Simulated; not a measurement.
# C3H12AlNSi at 3 levels of theory: results, times and hardware

C3H12AlNSi (SMILES C[CH2][Al]([CH3])[NH][SiH3]) has 18 atoms, and is taken here as neutral and with spin multiplicity 1. A run at the CCSD(T)/def2-SVP level (152 basis functions) finished in 7.5 s, on 4 threads of an AMD EPYC 9R45 (Zen 5).

Neighbour distances include: Si–N 1.74 Å, Al–N 1.80 Å, Al–C 1.96 to 1.97 Å, C–C 1.54 Å. Single points, computed with an electronic-structure code. Each one ran with 4 threads of an AMD EPYC 9R45 (Zen 5).

| Method | Basis | Energy (hartree) | Correlation energy (hartree) | Wall time | Notes |
| --- | --- | --- | --- | --- | --- |
| MP2 | def2-TZVPP (376 functions) | −707.00555 | −0.95430 | 3.3 s | 14 frozen orbitals |
| CCSD(T) | def2-SVP (152 functions) | −706.54310 | −0.87724 | 7.5 s | 14 frozen orbitals |

No cost ratio is given, since the runs differ in settings.

Another geometry was used too. Neighbour distances include: Si–N 1.74 Å, Al–N 1.81 Å, Al–C 1.99 to 2.01 Å, C–C 1.53 Å. Single point, run with an electronic-structure code. Settings: def2-SVP (152 functions); no search from other starts. r²SCAN-D4 took 0.76 s on 4 threads of an AMD EPYC 9R45 (Zen 5). Result: energy −707.81683 hartree.

The CCSD(T)/def2-SVP run was launched with `dft run input.yaml --threads 4 --pin off --max-ram 7830MiB --events-out events.jsonl --progress --plain --runs-dir runs`.

Each time is the wall time of a single run on a host shared with other jobs, which makes it rough. The times of the program are those of a development build of December 2026. Unless noted, its times include a search for a lower state from other starts. The results hold for the settings shown, and need not be converged.
